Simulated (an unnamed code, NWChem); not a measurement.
What PBE and CCSD(T) cost for AsP3

AsP3 has 4 atoms, and is taken here as neutral and with spin multiplicity 1. A run at the CCSD(T)/def2-TZVPP level (174 basis functions) finished in 27 s in the unnamed code, on 4 threads of an Arm Neoverse V1, building on an earlier run.

Neighbour distances: As–P 2.32 Å, P–P 2.22 Å. Single points, computed with the unnamed code. Settings: no search from other starts. Each one ran with 4 threads of an Arm Neoverse V1.

Method     Basis                       Energy (hartree)  Correlation energy (hartree)  HOMO–LUMO gap (eV)  Dipole (D)  Wall time  Notes
LDA        def2-TZVP (159 functions)   −3253.01743       –                             4.63                –           0.80 s     started from an earlier run
PBE-D4     def2-TZVP (159 functions)   −3259.26077       –                             4.66                –           1.4 s      started from an earlier run
r²SCAN-D4  def2-TZVP (159 functions)   −3259.96179       –                             5.03                0.42        4.1 s      started from an earlier run; also forces
HF         6-31G (66 functions)        −3255.86161       –                             11.37               –           0.40 s
LC-ωPBE    def2-TZVP (159 functions)   −3259.38831       –                             10.82               –           2.0 s      started from an earlier run
PBE0-D4    def2-TZVP (159 functions)   −3259.39647       –                             6.40                –           2.4 s      started from an earlier run
ωB97M-V    def2-TZVP (159 functions)   −3259.85786       –                             10.17               –           7.0 s      started from an earlier run
B2PLYP     def2-TZVP (159 functions)   −3259.29773       –                             –                   –           3.9 s      24 frozen orbitals; started from an earlier run
MP2        def2-TZVP (159 functions)   −3257.18854       −0.69869                      –                   –           1.8 s      24 frozen orbitals; started from an earlier run
RPA@PBE    def2-TZVP (159 functions)   −3257.50384       −1.07123                      –                   –           2.8 s      24 frozen orbitals; started from an earlier run
CCSD(T)    def2-TZVPP (174 functions)  −3257.24621       −0.75619                      –                   –           27 s       24 frozen orbitals; started from an earlier run

No ratio to PBE-D4/def2-TZVP is drawn for the higher levels, because of different settings or a start from an earlier run.

Neighbour distances at the start: As–P 2.29 Å, P–P 2.17 Å. Geometry optimisations, computed with the unnamed code. Settings: def2-SVP (86 functions).

Method     Energy (hartree)  HOMO–LUMO gap (eV)  Dipole (D)  Wall time  Hardware                    Notes
r²SCAN-D4  −3259.33111       5.13                0.56        10 s       4 threads, Arm Neoverse V1  no search from other starts
PBE0-D4    −3258.75829       –                   0.55        16 s       1 thread, Arm Neoverse V1

No cost ratio is given, since the runs differ in hardware and settings.

The geometry is the same as at the start just above. Single points, computed with NWChem 7.3.0. Hardware for each run: 1 thread of an AMD EPYC 7R13 (Zen 3).

Method  Basis                     Energy (hartree)  HOMO–LUMO gap (eV)  Dipole (D)  Notes
SVWN5   6-311G** (122 functions)  −3252.99225       –                   0.30        also forces
HF      def2-SVP (86 functions)   −3255.84599       12.06               0.43        also forces
PBE0    def2-SVP (86 functions)   −3258.74938       6.73                0.54        also forces
B2PLYP  6-31G (66 functions)      −3258.57077       –                   –           24 frozen orbitals

No ratio to SVWN5/6-311G** is drawn for PBE0/def2-SVP or B2PLYP/6-31G, since the runs differ in settings.

The CCSD(T)/def2-TZVPP run was launched with:
    dft run in.yaml --threads 4 --pin off --events-out ev --progress --plain --max-ram 3916MiB

Each time is the wall time of a single run on a shared host, where other jobs can slow it. The unnamed code was a development build of December 2026, and later builds may differ in speed. Unless noted, its times include a search for a lower state from other starts. Results belong to these settings; their convergence is not shown here.
